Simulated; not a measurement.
# How long does r²SCAN take for C4H8Li?

C4H8Li (SMILES C[CH]1[Li][CH2]C1) has 13 atoms, and is taken here as neutral and with spin multiplicity 2. A run at the r²SCAN-D4/def2-SVP level (105 basis functions) finished in 4.5 s, on 2 threads of an Arm Neoverse V1. Every run below took under ten seconds.

Neighbour distances: C–C 1.50 to 1.52 Å, Li–C 2.02 to 2.08 Å, C–H 1.08 to 1.10 Å. Single points, computed with an electronic-structure code. Settings: unrestricted. Each one ran with 2 threads of an Arm Neoverse V1.
- r²SCAN-D4 (def2-SVP, 105 functions; no search from other starts): 4.5 s; energy −164.43294 hartree
- HF (STO-3G, 33 functions): 0.30 s; energy −161.51703 hartree

No cost ratio is given, since the runs differ in settings. ⟨S²⟩ of the unrestricted determinant reaches 0.93, against 0.75 for a pure spin state.

The r²SCAN-D4/def2-SVP run was launched with `dft run input.yaml --threads 2 --pin off --max-ram 4350MiB --events-out events.jsonl --progress --plain --runs-dir runs`.

Times are wall-clock times, each measured once on a shared host, where other jobs can slow it. The times of the program are those of a development build of December 2026. Unless noted, its times include a search for a lower state from other starts. The results hold for the settings shown, and need not be converged.
